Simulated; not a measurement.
# Si2NH6: results and run times by method

Si2NH6 has 9 atoms, and is taken here with a charge of −1 and with spin multiplicity 1. A run at the CCSD(T)/def2-TZVPPD level (235 basis functions) needed 78 s, on 2 threads of an Arm Neoverse V2. Every run below took under five minutes.

Neighbour distances: Si–N 1.77 Å, Si–H 1.52 to 1.75 Å, N–H 1.01 Å. Single points, run with an electronic-structure code. Settings: def2-TZVPPD (235 functions). Each run used 2 threads of an Arm Neoverse V2.

| Method | Energy (hartree) | Correlation energy (hartree) | HOMO–LUMO gap (eV) | Wall time | Notes |
| --- | --- | --- | --- | --- | --- |
| PBE-D4 | −637.01323 | – | – | 2.6 s |  |
| r²SCAN-D4 | −637.28870 | – | – | 4.8 s |  |
| B3LYP-D4 | −637.44330 | – | – | 3.3 s |  |
| PBE0-D4 | −637.06845 | – | 4.30 | 3.5 s |  |
| ωB97M-V | −637.29703 | – | – | 12 s |  |
| CCSD(T) | −636.37200 | −0.56678 | – | 78 s | 11 frozen orbitals |

At the same numerical settings on the same kind of machine, r²SCAN-D4 took about 1.9 times as long as PBE-D4, ωB97M-V about 4.5 times and CCSD(T) about 30 times.

The CCSD(T) run was launched with `dft run in.yaml --threads 2 --pin off --events-out ev --progress --plain --max-ram 4352MiB`.

Times are wall-clock times, each measured once on a host shared with other jobs, which makes it rough. The program was a development build of December 2026, and later builds may differ in speed. Unless noted, its times include a search for a lower state from other starts. The results hold for the settings shown, and need not be converged.
